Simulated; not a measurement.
# How long does PBE0 take for AgI2?

AgI2 has 3 atoms, and is taken here with a charge of −1 and with spin multiplicity 1. A run at the PBE0-D4/def2-TZVPD level (158 basis functions) needed 1.1 s, on 4 threads of an Intel Xeon 6975P-C (Granite Rapids), building on an earlier run. Every run below took under ten seconds.

Neighbour distances: Ag–I 2.57 Å. Single points, run with an electronic-structure code. Settings: def2-TZVPD (158 functions); no search from other starts; core potential; started from an earlier run. Each run used 4 threads of an Intel Xeon 6975P-C (Granite Rapids).
- PBE-D4: 0.75 s; energy −742.62479 hartree, HOMO–LUMO gap 3.95 eV
- r²SCAN-D4: 1.2 s; energy −742.92002 hartree, HOMO–LUMO gap 4.55 eV
- PBE0-D4: 1.1 s; energy −742.66038 hartree, HOMO–LUMO gap 5.65 eV

No ratio to PBE-D4 is drawn for r²SCAN-D4 or PBE0-D4, because of a start from an earlier run.

The PBE0-D4 run was launched with `dft run in.yaml --threads 4 --pin off --events-out ev --progress --plain --max-ram 3916MiB`.

Times are wall-clock times, each measured once on a host shared with other jobs, which makes it rough. The times of the program are those of a development build of December 2026. The results hold for the settings shown, and need not be converged.
